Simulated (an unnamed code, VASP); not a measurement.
# The cost of calculations on CaS

The system is a crystal of composition CaS. A run at the G₀W₀@PBE level (4 atoms, 6×6×4 k mesh) finished in 2.6 min in the unnamed code, on one NVIDIA H100 GPU and 2 threads of an AMD EPYC 7R13 (Zen 3).

Cell: 4 atoms, space group P6_3/mmc, edges of 4.798, 4.798 and 5.640 Å, angles of 90°, 90° and 120°, 28.11 Å³ per atom. Single points, computed with the unnamed code. Settings: a 6×6×4 k mesh; no spin polarisation.

| Method | Basis | Gap (eV) | Pressure (GPa) | Wall time | Hardware | Notes |
| --- | --- | --- | --- | --- | --- | --- |
| PBE | PAW, 420 eV | 2.76 | 0.4 | 2.0 s | 2 threads, Arm Neoverse V1 | also forces, stress and bands on a path |
| r²SCAN | PAW, 500 eV | 3.18 | 0.0 | 5.5 s | 2 threads, Arm Neoverse V1 | also forces, stress and bands on a path |
| HSE06 | PAW, 420 eV | 3.85 | 0.1 | 2.0 min | 2 threads, Arm Neoverse V1 | also forces, stress and bands on a path |
| PBE0 | PAW, 420 eV | 4.56 | 0.1 | 5.1 min | 2 threads, AMD EPYC (Zen 3) | also forces, stress and bands on a path |
| G₀W₀@HSE06 | PAW, 420 eV | 4.92 | – | 81 s | 1 × NVIDIA H100 + 2 threads, AMD EPYC 7R13 (Zen 3) | 616 empty bands; screening to 180 eV; contour deformation |
| G₀W₀@PBE | PAW, 420 eV | 4.50 | – | 2.6 min | 1 × NVIDIA H100 + 2 threads, AMD EPYC 7R13 (Zen 3) | 1196 empty bands; screening to 260 eV; contour deformation |
| G₀W₀@PBE0 | PAW, 420 eV | 5.13 | – | 65 s | 1 × NVIDIA H100 + 2 threads, AMD EPYC 7R13 (Zen 3) | 616 empty bands; screening to 180 eV; contour deformation |

No ratio to PBE is drawn for the higher levels, because of different hardware or settings or possibly different loads on the hosts. The gap is 1.09 eV wider with HSE06 than with PBE. The 4.92 eV of G₀W₀@HSE06 is a quasiparticle gap; its starting point has 3.85 eV.

The starting cell is the same as above. Relaxation of cell and atoms, run with the unnamed code. Settings: plane waves to 420 eV with PAW; a 6×6×4 k mesh; no spin polarisation. HSE06 took 6.4 min on 2 threads of an AMD EPYC (Zen 3). Result: relaxed volume 28.20 Å³/atom, gap 3.86 eV.

Another cell: 4 atoms, space group P6_3/mmc, edges of 3.960, 3.960 and 6.895 Å, angles of 90°, 90° and 120°, 23.41 Å³ per atom. Single points with forces and stress, computed with VASP 6.6.1. Settings: no spin polarisation.

| Method | Basis | k mesh | Gap (eV) | Pressure (GPa) | Hardware | Notes |
| --- | --- | --- | --- | --- | --- | --- |
| PBE | PAW (Ca_sv, S), 500 eV | 12×12×4 | 2.55 | 0.7 | 1 MPI rank, Intel Xeon Platinum 8559C (Emerald Rapids) | also fields on a grid |
| r²SCAN | PAW (Ca_sv, S), 550 eV | 6×6×4 | 3.02 | 0.3 | 1 MPI rank, Intel Xeon Platinum 8559C (Emerald Rapids) |  |
| HSE06 | PAW (Ca_sv, S), 400 eV | 6×6×2 | 3.67 | 0.3 | 1 MPI rank, Intel Xeon Platinum 8375C (Ice Lake) |  |

Starting cell: 4 atoms, space group P6_3/mmc, edges of 4.812, 4.812 and 5.653 Å, angles of 90°, 90° and 120°, 28.34 Å³ per atom. Relaxations of cell and atoms, computed with the unnamed code. Settings: a 6×6×4 k mesh; no spin polarisation. Each run used 2 threads of an AMD EPYC (Zen 3).

| Method | Basis | Relaxed volume (Å³/atom) | Gap (eV) | Wall time | Notes |
| --- | --- | --- | --- | --- | --- |
| PBEsol | PAW, 420 eV | 27.29 | 2.59 | 27 s | also fields on a grid |
| r²SCAN | PAW, 500 eV | 28.11 | 3.18 | 46 s |  |

No ratio is drawn from the two times, since the runs differ in settings.

The r²SCAN (unnamed code, relaxation) run was launched with `dft run input.yaml --threads 2 --pin off --max-ram 2211MiB --backend cpu --events-out ev --progress --plain --runs-dir out`.

Each time is the wall time of a single run on a host shared with other jobs, which makes it rough. Other jobs may have used the GPU too. The times of the unnamed code are those of a development build of December 2026. Gaps are read on the k mesh, which can miss the band edges. The results hold for the settings shown, and need not be converged.
